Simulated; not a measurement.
# What PBE0 and CCSD(T) cost for ZnSi2HO

ZnSi2HO (SMILES [O]1[Si]2=[SiH][Zn-]12) has 5 atoms, and is taken here with a charge of −1 and with spin multiplicity 1. A run at the CCSD(T)/def2-SVPD level (113 basis functions) finished in 19 s, on 2 threads of an Arm Neoverse V1. Every run below took under a minute.

Neighbour distances include: Zn–Si 2.42 to 2.62 Å, Zn–O 1.98 Å, Si–Si 2.43 Å, Si–O 1.66 Å. Single points, computed with an electronic-structure code. Each run used 2 threads of an Arm Neoverse V1.

| Method | Basis | Energy (hartree) | Correlation energy (hartree) | HOMO–LUMO gap (eV) | Wall time | Notes |
| --- | --- | --- | --- | --- | --- | --- |
| PBE0 | def2-TZVPD (186 functions) | −2433.72523 | – | 2.50 | 7.8 s | also forces |
| MP2 | def2-TZVPPD (220 functions) | −2432.47087 | −1.32083 | – | 13 s | 16 frozen orbitals |
| CCSD(T) | def2-SVPD (113 functions) | −2431.43822 | −0.81669 | – | 19 s | 16 frozen orbitals |

No ratio to PBE0/def2-TZVPD is drawn for MP2/def2-TZVPPD or CCSD(T)/def2-SVPD, since the runs differ in settings.

The CCSD(T)/def2-SVPD run was launched with `dft run input.yaml --threads 2 --pin off --max-ram 4350MiB --events-out events.jsonl --progress --plain --runs-dir runs`.

Each time is the wall time of a single run on a host shared with other jobs, which makes it rough. The times of the program are those of a development build of December 2026. Unless noted, its times include a search for a lower state from other starts. The results hold for the settings shown, and need not be converged.
